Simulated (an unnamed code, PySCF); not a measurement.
# The cost of calculations on C2H4Cl

C2H4Cl has 7 atoms, and is taken here with a charge of +1 and with spin multiplicity 1. A run at the CCSD(T)/def2-TZVPP level (160 basis functions) took 14 s in the unnamed code, on 2 threads of an Arm Neoverse V2.

Neighbour distances: C–Cl 1.62 Å, C–C 1.43 Å, C–H 1.09 to 1.11 Å. Single points, run with the unnamed code. Settings: def2-TZVPP (160 functions). Each one ran with 2 threads of an Arm Neoverse V2.

| Method | Energy (hartree) | Correlation energy (hartree) | HOMO–LUMO gap (eV) | Wall time | Notes |
| --- | --- | --- | --- | --- | --- |
| PBE-D4 | −538.22938 | – | – | 1.0 s |  |
| r²SCAN-D4 | −538.44107 | – | – | 2.2 s |  |
| B3LYP-D4 | −538.54447 | – | – | 1.4 s |  |
| PBE0-D4 | −538.27305 | – | 5.97 | 1.5 s |  |
| ωB97M-V | −538.45107 | – | – | 4.5 s |  |
| CCSD(T) | −537.85322 | −0.56604 | – | 14 s | 7 frozen orbitals |

With matching settings and hardware, r²SCAN-D4 took about 2.2 times as long as PBE-D4, ωB97M-V about 4.5 times and CCSD(T) about 14 times.

Another geometry was used too. Neighbour distances: C–Cl 1.62 Å, C–C 1.43 Å, C–H 1.10 to 1.11 Å. Single points, computed with PySCF 2.14.0 (with in-house routines). Settings: def2-TZVP (123 functions); density fitting. Each run used 1 thread of an Intel Xeon 6975P-C (Granite Rapids).

| Method | Energy (hartree) | HOMO–LUMO gap (eV) |
| --- | --- | --- |
| PBE-D3(BJ) | −538.22941 | 3.48 |
| M06-L | −538.50396 | 3.86 |
| B3LYP-D3(BJ) | −538.54508 | 5.47 |

No ratio to PBE-D3(BJ) is drawn for M06-L or B3LYP-D3(BJ), because of different settings or a very short run.

The CCSD(T)/def2-TZVPP run was launched with `dft run in.yaml --threads 2 --pin off --events-out ev --progress --plain --max-ram 4352MiB`.

Times are wall-clock times, each measured once on a host shared with other jobs, which makes it rough. The times of the unnamed code are those of a development build of December 2026. Unless noted, its times include a search for a lower state from other starts. The results hold for the settings shown, and need not be converged.
